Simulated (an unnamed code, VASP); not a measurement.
The cost of calculations on SiP

The system is a crystal of composition SiP. A run at the PBE0 level (2 atoms, 4×4×4 k mesh) needed 34 s in VASP, with 1 MPI rank on an Intel Xeon Platinum 8488C (Sapphire Rapids).

Starting cell: 2 atoms, space group F-43m, edges of 3.725 Å, angles of 60°, 18.27 Å³ per atom. Relaxation of cell and atoms, run with the unnamed code. Further output: fields on a grid. Settings: plane waves to 500 eV with PAW; a 14×14×14 k mesh; no spin polarisation; r²SCAN. Result: relaxed volume 18.37 Å³/atom, no gap.

Another cell: 2 atoms, space group F-43m, edges of 3.595 Å, angles of 60°, 16.42 Å³ per atom. Single point, run with VASP 6.6.1. Settings: plane waves to 400 eV with PAW (P, Si); a 4×4×4 k mesh; no spin polarisation. PBE0 took 34 s with 1 MPI rank on an Intel Xeon Platinum 8488C (Sapphire Rapids). Result: no gap, pressure 7.6 GPa.

The time of PBE0 includes a first step with PBE, which took 1.8 s.

Each step of the PBE0 run was launched with:
    mpirun -np 1 vasp_std > vasp.out

Each time is the wall time of a single run on a host shared with other jobs, which makes it rough. The 4×4×4 mesh is coarse, and a denser one would cost more. The results hold for the settings shown, and need not be converged.
